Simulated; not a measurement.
The cost of calculations on C4HClF3NO

C4HClF3NO (SMILES FC(F)(F)c1ncoc1Cl) has 11 atoms, and is taken here as neutral and with spin multiplicity 1. A run at the CCSD(T)/def2-SVP level (149 basis functions) took 2.7 min, on 2 threads of an Intel Xeon at 2.5 GHz (Skylake/Cascade Lake). Every run below took under five minutes.

Neighbour distances include: C–Cl 1.68 Å, C–F 1.33 Å, C–O 1.35 Å, C–N 1.29 to 1.37 Å. Single points, computed with an electronic-structure code. Each run used 2 threads of an Intel Xeon at 2.5 GHz (Skylake/Cascade Lake).

Method   Basis                       Energy (hartree)  Correlation energy (hartree)  Wall time  Notes
MP2      def2-TZVPP (335 functions)  −1041.37950       −1.96796                      59 s       14 frozen orbitals
CCSD(T)  def2-SVP (149 functions)    −1040.15977       −1.60811                      2.7 min    14 frozen orbitals

No cost ratio is given, since the runs differ in settings.

Another geometry was used too. Neighbour distances include: C–Cl 1.68 Å, C–F 1.33 to 1.34 Å, C–O 1.34 Å, C–N 1.29 to 1.36 Å. Single point, run with an electronic-structure code. Settings: def2-SVP (149 functions); no search from other starts. r²SCAN-D4 took 6.0 s on 2 threads of an Intel Xeon at 2.5 GHz (Skylake/Cascade Lake). Result: energy −1041.83013 hartree, HOMO–LUMO gap 4.97 eV.

The CCSD(T)/def2-SVP run was launched with:
    dft run input.yaml --threads 2 --pin off --max-ram 5220MiB --events-out events.jsonl --progress --plain --runs-dir runs

Each time is the wall time of a single run on a host shared with other jobs, which makes it rough. The program was a development build of December 2026, and later builds may differ in speed. Unless noted, its times include a search for a lower state from other starts. Results belong to these settings; their convergence is not shown here.
